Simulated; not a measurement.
# CH6AlSi: results and run times by method

CH6AlSi (SMILES [CH3][AlH][SiH2+]) has 9 atoms, and is taken here with a charge of +1 and with spin multiplicity 1. A run at the CCSD(T)/def2-TZVPP level (199 basis functions) took 36 s, on 2 threads of an Arm Neoverse V2. Every run below took under a minute.

Neighbour distances include: Al–Si 2.55 Å, Al–C 1.92 Å, Si–H 1.49 Å, Al–H 1.57 Å. Single points, computed with an electronic-structure code. Settings: def2-TZVPP (199 functions). Each run used 2 threads of an Arm Neoverse V2.

| Method | Energy (hartree) | Correlation energy (hartree) | HOMO–LUMO gap (eV) | Wall time | Notes |
| --- | --- | --- | --- | --- | --- |
| PBE-D4 | −572.99654 | – | – | 2.4 s |  |
| r²SCAN-D4 | −573.25924 | – | – | 4.6 s |  |
| B3LYP-D4 | −573.40589 | – | – | 3.1 s |  |
| PBE0-D4 | −573.05700 | – | 4.30 | 3.2 s |  |
| ωB97M-V | −573.27023 | – | – | 9.5 s |  |
| CCSD(T) | −572.36743 | −0.41273 | – | 36 s | 11 frozen orbitals |

On like hardware and at like settings, r²SCAN-D4 took about 1.9 times as long as PBE-D4, ωB97M-V about 4.0 times and CCSD(T) about 15 times.

The CCSD(T) run was launched with `dft run in.yaml --threads 2 --pin off --events-out ev --progress --plain --max-ram 4352MiB`.

Each time is the wall time of a single run on a shared host, where other jobs can slow it. The program was a development build of December 2026, and later builds may differ in speed. Unless noted, its times include a search for a lower state from other starts. Results belong to these settings; their convergence is not shown here.
